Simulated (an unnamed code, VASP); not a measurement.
# The cost of calculations on Pb4Se4

The system is a slab of composition Pb4Se4. A run at the HSE06 level (8 atoms, 4×4×1 k mesh) finished in 8.2 s in the unnamed code, on one NVIDIA GB200 GPU and 8 threads of an Arm Neoverse V2.

Starting cell: 8 atoms, edges of 4.369, 4.369 and 24.269 Å, angles of 90°. Relaxation of the atoms, computed with VASP 6.6.1. Settings: plane waves to 520 eV with PAW (Pb_d, Se); a 6×6×1 k mesh; no spin polarisation; r²SCAN. Result: gap 1.57 eV.

Another structure of this composition: 8 atoms, edges of 4.313, 4.313 and 22.150 Å, angles of 90°. Single point with forces, populations and analysis of states, computed with the unnamed code. Settings: plane waves to 420 eV with PAW; a 4×4×1 k mesh; no spin polarisation. HSE06 took 8.2 s on one NVIDIA GB200 GPU and 8 threads of an Arm Neoverse V2. Result: gap 1.58 eV, largest force 0.128 eV/Å.

The HSE06 run was launched with `dft run in.yaml --threads 8 --pin off --max-ram 118750MiB --runs-dir r --events-out ev --progress --plain --backend cuda --devices 0, --max-vram 170GiB`.

Each time is the wall time of a single run on a host shared with other jobs, which makes it rough. Other jobs may have used the GPU too. The unnamed code was a development build of December 2026, and later builds may differ in speed. Gaps lie between the cell's highest filled and lowest empty level on the k mesh. The results hold for the settings shown, and need not be converged.
